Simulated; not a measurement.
# H2TeCl: results and run times by method

H2TeCl has 4 atoms, and is taken here with a charge of −1 and with spin multiplicity 1. A run at the CCSD(T)/def2-TZVPPD level (144 basis functions) took 13 s, on 2 threads of an Arm Neoverse V1. Every run below took under a minute.

Neighbour distances: Te–Cl 2.97 Å, Te–H 1.65 to 1.72 Å. Single points, run with an electronic-structure code. Settings: core potential. Hardware for each run: 2 threads of an Arm Neoverse V1.

| Method | Basis | Energy (hartree) | Correlation energy (hartree) | HOMO–LUMO gap (eV) | Wall time | Notes |
| --- | --- | --- | --- | --- | --- | --- |
| BLYP-D4 | def2-TZVPPD (144 functions) | −729.46504 | – | – | 1.6 s |  |
| PBE-D4 | def2-TZVPPD (144 functions) | −729.31950 | – | – | 1.5 s |  |
| B97M-V | def2-TZVPPD (144 functions) | −729.38824 | – | – | 6.0 s |  |
| r²SCAN-D4 | def2-TZVPPD (144 functions) | −729.58748 | – | – | 3.3 s |  |
| B3LYP-D4 | def2-TZVPPD (144 functions) | −729.63275 | – | – | 2.5 s |  |
| HSE06-D4 | def2-TZVPPD (144 functions) | −729.36267 | – | – | 2.8 s |  |
| PBE0-D4 | def2-TZVPPD (144 functions) | −729.37272 | – | 4.92 | 2.4 s |  |
| B2PLYP | def2-TZVPPD (144 functions) | −729.20463 | – | – | 3.8 s | 9 frozen orbitals |
| MP2 | def2-QZVPPD (236 functions) | −728.61579 | −0.87336 | – | 7.5 s | 9 frozen orbitals |
| CCSD(T) | def2-TZVPPD (144 functions) | −728.44416 | −0.71581 | – | 13 s | 9 frozen orbitals |

On like hardware and at like settings, PBE0-D4/def2-TZVPPD took about 1.7 times as long as PBE-D4/def2-TZVPPD, B2PLYP/def2-TZVPPD about 2.6 times and CCSD(T)/def2-TZVPPD about 8.6 times. No ratio to PBE-D4/def2-TZVPPD is drawn for MP2/def2-QZVPPD, since the runs differ in settings.

The CCSD(T)/def2-TZVPPD run was launched with `dft run in.yaml --threads 2 --pin off --events-out ev --progress --plain --max-ram 5222MiB`.

Each time is the wall time of a single run on a host shared with other jobs, which makes it rough. The times of the program are those of a development build of December 2026. Unless noted, its times include a search for a lower state from other starts. Results belong to these settings; their convergence is not shown here.
